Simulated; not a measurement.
# C5H7NSi2 at 2 levels of theory: results, times and hardware

C5H7NSi2 (SMILES N#CC1=C[SiH2]C=C1[SiH3]) has 15 atoms, and is taken here as neutral and with spin multiplicity 1. A run at the r²SCAN-D4/def2-SVP level (155 basis functions) took 3.3 s, on 2 threads of an Intel Xeon at 2.7 GHz. Every run below took under ten seconds.

Neighbour distances include: Si–C 1.89 Å, C–N 1.15 Å, C–C 1.34 to 1.48 Å, Si–H 1.46 Å. Single points, run with an electronic-structure code. Each one ran with 2 threads of an Intel Xeon at 2.7 GHz.

| Method | Basis | Energy (hartree) | HOMO–LUMO gap (eV) | Wall time | Notes |
| --- | --- | --- | --- | --- | --- |
| r²SCAN-D4 | def2-SVP (155 functions) | −827.85026 | 3.26 | 3.3 s | no search from other starts |
| HF | STO-3G (55 functions) | −815.99813 | – | 0.50 s |  |

No cost ratio is given, since the runs differ in settings.

The r²SCAN-D4/def2-SVP run was launched with `dft run input.yaml --threads 2 --pin off --max-ram 5220MiB --events-out events.jsonl --progress --plain --runs-dir runs`.

Each time is the wall time of a single run on a host shared with other jobs, which makes it rough. The times of the program are those of a development build of December 2026. Unless noted, its times include a search for a lower state from other starts. The results hold for the settings shown, and need not be converged.
